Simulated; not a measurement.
# Timings for CH2FS: r²SCAN, CCSD(T) and more

CH2FS (SMILES FC[S]) has 5 atoms, and is taken here as neutral and with spin multiplicity 2. A run at the CCSD(T)/def2-TZVP level (111 basis functions) finished in 24 s, on 2 threads of an Intel Xeon at 2.5 GHz (Skylake/Cascade Lake). Every run below took under a minute.

Neighbour distances: C–S 1.76 Å, C–F 1.39 Å, C–H 1.10 Å. Single points, computed with an electronic-structure code. Settings: unrestricted. Each one ran with 2 threads of an Intel Xeon at 2.5 GHz (Skylake/Cascade Lake).

| Method | Basis | Energy (hartree) | Correlation energy (hartree) | Dipole (D) | Wall time | Notes |
| --- | --- | --- | --- | --- | --- | --- |
| PBE0 | def2-TZVPD (141 functions) | −537.08411 | – | 1.69 | 11 s | also forces |
| CCSD(T) | def2-TZVP (111 functions) | −536.64545 | −0.60792 | – | 24 s | 7 frozen orbitals |

No cost ratio is given, since the runs differ in settings.

Another geometry was used too. Neighbour distances: C–S 1.80 Å, C–F 1.36 Å, C–H 1.10 Å. Single point, run with an electronic-structure code. Settings: def2-SVP (56 functions); unrestricted; no search from other starts. r²SCAN-D4 took 3.3 s on 2 threads of an Intel Xeon at 2.5 GHz (Skylake/Cascade Lake). Result: energy −536.96096 hartree.

The CCSD(T)/def2-TZVP run was launched with `dft run input.yaml --threads 2 --pin off --max-ram 4350MiB --events-out events.jsonl --progress --plain --runs-dir runs`.

Times are wall-clock times, each measured once on a shared host, where other jobs can slow it. The program was a development build of December 2026, and later builds may differ in speed. Unless noted, its times include a search for a lower state from other starts. Results belong to these settings; their convergence is not shown here.
